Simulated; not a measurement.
What PBE and RPA@PBE cost for C26H8F6S8

C26H8F6S8 (SMILES FC(F)(F)c1cc2sc(-c3cc4sc(-c5cc6sc(-c7cc8sc(C(F)(F)F)cc8s7)cc6s5)cc4s3)cc2s1) has 48 atoms, and is taken here as neutral and with spin multiplicity 1. A run at the RPA@PBE/def2-SVP level (632 basis functions) finished in 11 s, on one NVIDIA H100 GPU and 2 threads of an AMD EPYC 7R13 (Zen 3), building on an earlier run. Every run below took under a minute.

Neighbour distances: C–S 1.74 to 1.77 Å, C–F 1.35 to 1.36 Å, C–C 1.38 to 1.50 Å, C–H 1.10 Å. Single points, run with an electronic-structure code. Settings: def2-SVP (632 functions); no search from other starts; started from an earlier run. Each one ran with one NVIDIA H100 GPU and 2 threads of an AMD EPYC 7R13 (Zen 3).

Method     Energy (hartree)  Correlation energy (hartree)  HOMO–LUMO gap (eV)  Dipole (D)  Wall time  Notes
BLYP-D4    −4777.76780       –                             1.61                –           6.0 s      density fitting
PBE-D4     −4775.03711       –                             1.64                –           3.8 s      density fitting
r²SCAN-D4  −4777.07014       –                             1.75                0.08        7.5 s      density fitting; also forces
HF         −4763.77624       –                             6.99                –           3.9 s      density fitting
BHLYP-D4   −4777.23554       –                             4.15                –           4.9 s      density fitting
PBE0-D4    −4775.30809       –                             2.86                0.08        9.5 s      density fitting; also forces
RPA@PBE    −4771.71449       −8.26905                      –                   –           11 s       72 frozen orbitals

No ratio to PBE-D4 is drawn for the higher levels, because of different settings or a start from an earlier run.

The RPA@PBE run was launched with:
    dft run in.yaml --threads 2 --pin off --events-out ev --progress --plain --max-ram 20480MiB --backend cuda --devices 0, --max-vram 18GiB

Each time is the wall time of a single run on a host shared with other jobs, which makes it rough. Other jobs may have used the GPU too. The program was a development build of December 2026, and later builds may differ in speed. The results hold for the settings shown, and need not be converged.
